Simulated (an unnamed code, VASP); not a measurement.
# What r²SCAN cost for Hf17N8O15

The system is an interface cell of composition Hf17N8O15. A relaxation of the atoms at the r²SCAN+rVV10 level (40 atoms, 9×9×1 k mesh) finished in 47 s in the unnamed code, on one NVIDIA H100 GPU and 4 threads of an AMD EPYC 7R13 (Zen 3).

Starting cell: 40 atoms, edges of 6.182, 6.182 and 24.823 Å, angles of 90°, 90° and 120°. Relaxation of the atoms, run with the unnamed code. Settings: plane waves to 500 eV with PAW (an earlier set); a 9×9×1 k mesh; no spin polarisation. r²SCAN+rVV10 took 47 s on one NVIDIA H100 GPU and 4 threads of an AMD EPYC 7R13 (Zen 3). Result: no gap.

Another structure of this composition: 40 atoms, edges of 6.244, 6.244 and 25.118 Å, angles of 90°, 90° and 120°. Single point with forces and stress, run with VASP 6.6.1. Settings: plane waves to 520 eV with PAW (Hf_pv, N, O); a 6×6×1 k mesh; no spin polarisation; PBE. Result: no gap, largest force 0.169 eV/Å.

Each time is the wall time of a single run on a shared host, where other jobs can slow it. Other jobs may have used the GPU too. The times of the unnamed code are those of a development build of December 2026. The results hold for the settings shown, and need not be converged.
